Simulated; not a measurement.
# The cost of calculations on CH7BrSn

CH7BrSn has 10 atoms, and is taken here as neutral and with spin multiplicity 1. A run at the CCSD(T)/def2-TZVPP level (227 basis functions) took 63 s, on 8 threads of a virtual AMD Turin. Every run below took under five minutes.

Neighbour distances: Sn–C 2.14 Å, Sn–H 1.71 to 1.72 Å, Br–H 1.43 Å, C–H 1.09 Å. No bond of normal length joins CH6Sn and HBr, which come within 1.87 Å. The geometry need not be a minimum. Single points, computed with an electronic-structure code. Settings: core potential. Hardware for each run: 8 threads of a virtual AMD Turin.

| Method | Basis | Energy (hartree) | Correlation energy (hartree) | HOMO–LUMO gap (eV) | Wall time | Notes |
| --- | --- | --- | --- | --- | --- | --- |
| BLYP-D4 | def2-TZVPP (227 functions) | −2830.70832 | – | – | 1.6 s |  |
| PBE-D4 | def2-TZVPP (227 functions) | −2830.30654 | – | – | 1.4 s |  |
| B97M-V | def2-TZVPP (227 functions) | −2830.30891 | – | – | 3.8 s |  |
| r²SCAN-D4 | def2-TZVPP (227 functions) | −2830.79993 | – | – | 2.2 s |  |
| B3LYP-D4 | def2-TZVPP (227 functions) | −2830.88725 | – | – | 1.8 s |  |
| PBE0-D4 | def2-TZVPP (227 functions) | −2830.41971 | – | 8.24 | 2.1 s |  |
| ωB97M-V | def2-TZVPP (227 functions) | −2830.52404 | – | – | 3.7 s |  |
| B2PLYP | def2-TZVPP (227 functions) | −2830.12258 | – | – | 3.3 s | 14 frozen orbitals |
| MP2 | def2-QZVPP (438 functions) | −2829.11764 | −1.36415 | – | 10 s | 14 frozen orbitals |
| RPA@PBE | def2-TZVPP (227 functions) | −2828.94621 | −1.29311 | – | 3.2 s | 14 frozen orbitals |
| CCSD(T) | def2-TZVPP (227 functions) | −2828.58223 | −0.88241 | – | 63 s | 14 frozen orbitals |

With matching settings and hardware, B2PLYP/def2-TZVPP took about 2.4 times as long as PBE-D4/def2-TZVPP, RPA@PBE/def2-TZVPP about 2.3 times and CCSD(T)/def2-TZVPP about 46 times. No ratio to PBE-D4/def2-TZVPP is drawn for MP2/def2-QZVPP, since the runs differ in settings.

The CCSD(T)/def2-TZVPP run was launched with `dft run in.yaml --threads 8 --pin off --events-out ev --progress --plain --max-ram 19148MiB`.

Times are wall-clock times, each measured once on a host shared with other jobs, which makes it rough. The program was a development build of December 2026, and later builds may differ in speed. Unless noted, its times include a search for a lower state from other starts. The results hold for the settings shown, and need not be converged.
